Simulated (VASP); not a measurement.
# PaOs3: results and run times by method

The system is a crystal of composition PaOs3. A run at the r²SCAN level (4 atoms, 8×8×8 k mesh) finished in 15 min in VASP, with 1 MPI rank on an Intel Xeon.

Cell: 4 atoms, space group Pm-3m, edges of 4.074 Å, angles of 90°, 16.91 Å³ per atom. Single points with populations, run with VASP 6.6.1. Settings: an 8×8×8 k mesh; spin-polarised.
- LDA (plane waves to 600 eV with PAW (Os, Pa); also fields on a grid): 3.7 min with 1 MPI rank on an Intel Xeon; no gap, pressure −11.9 GPa
- PBE (plane waves to 600 eV with PAW (Os, Pa); also fields on a grid): 4.4 min with 1 MPI rank on an AMD EPYC (Zen 5); no gap, pressure 0.5 GPa
- r²SCAN (plane waves to 800 eV with PAW (Os, Pa)): 15 min with 1 MPI rank on an Intel Xeon; no gap, pressure −3.2 GPa

No ratio to PBE is drawn for r²SCAN, since the runs differ in hardware and settings. The time of r²SCAN includes a first step with PBE, which took 6.2 min.

Each step of the r²SCAN run was launched with `mpirun -np 1 vasp_std > vasp.out`.

Each time is the wall time of a single run on a host shared with other jobs, which makes it rough. The results hold for the settings shown, and need not be converged.
